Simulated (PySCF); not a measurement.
# How long does PBE0 take for CH10BOPSi?

CH10BOPSi (SMILES C[SiH2]O[BH2-][PH3+]) has 15 atoms, and is taken here as neutral and with spin multiplicity 1. A TDDFT calculation at the PBE0/def2-SVPD level (191 basis functions) needed 22 s in PySCF, on 1 thread of an Arm Neoverse V1. Every run below took under a minute.

Neighbour distances include: Si–O 1.61 Å, Si–C 1.90 Å, B–P 1.97 Å, B–O 1.44 Å. TDDFT calculations with polarisability, computed with PySCF 2.14.0 (with in-house routines). Settings: density fitting.
- PBE0 (def2-SVPD, 191 functions; 6 singlets and 2 triplets): 22 s on 1 thread of an Arm Neoverse V1; lowest singlet excitation 6.34 eV, HOMO–LUMO gap 7.54 eV
- mPW1PW91 (6-31G, 73 functions; 3 singlets): 6.7 s on 1 thread of an Arm Neoverse V1; lowest singlet excitation 6.70 eV, HOMO–LUMO gap 8.02 eV
- ωB97X (pcseg-1, 128 functions; 6 singlets; Tamm–Dancoff; also fields on a grid): 15 s on 1 thread of an Arm Neoverse V2; lowest singlet excitation 7.28 eV, HOMO–LUMO gap 12.29 eV

No ratio to PBE0/def2-SVPD is drawn for mPW1PW91/6-31G or ωB97X/pcseg-1, since the runs differ in hardware or settings.

Times are wall-clock times, each measured once on a host shared with other jobs, which makes it rough. Results belong to these settings; their convergence is not shown here.
